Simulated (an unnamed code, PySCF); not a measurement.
# C6H7FN2: results and run times by method

C6H7FN2 (SMILES C=C(C)c1cn[nH]c1F) has 16 atoms, and is taken here as neutral and with spin multiplicity 1. An NMR calculation at the CAM-B3LYP/pcSseg-1 level (188 basis functions) finished in PySCF.

Neighbour distances include: C–F 1.33 Å, N–N 1.33 Å, C–N 1.31 to 1.35 Å, C–C 1.33 to 1.50 Å. Single points, run with the unnamed code. Hardware for each run: 4 threads of an AMD EPYC 9R14 (Zen 4).
- r²SCAN-D4 (def2-SVP, 161 functions; no search from other starts): 1.6 s; energy −441.58682 hartree
- HF (STO-3G, 52 functions): 0.24 s; energy −433.95644 hartree

No ratio is drawn from the two times, since the runs differ in settings.

Another geometry was used too. Neighbour distances include: C–F 1.31 Å, N–N 1.34 Å, C–N 1.32 to 1.35 Å, C–C 1.34 to 1.50 Å. NMR calculation, run with PySCF 2.14.0 (with in-house routines). Settings: pcSseg-1 (188 functions); density fitting; CAM-B3LYP. Result: mean C shielding 64.9 ppm, mean H shielding 26.61 ppm, HOMO–LUMO gap 8.48 eV.

The r²SCAN-D4/def2-SVP run was launched with `dft run input.yaml --threads 4 --pin off --max-ram 7830MiB --events-out events.jsonl --progress --plain --runs-dir runs`.

Times are wall-clock times, each measured once on a shared host, where other jobs can slow it. The times of the unnamed code are those of a development build of December 2026. Unless noted, its times include a search for a lower state from other starts. Results belong to these settings; their convergence is not shown here.
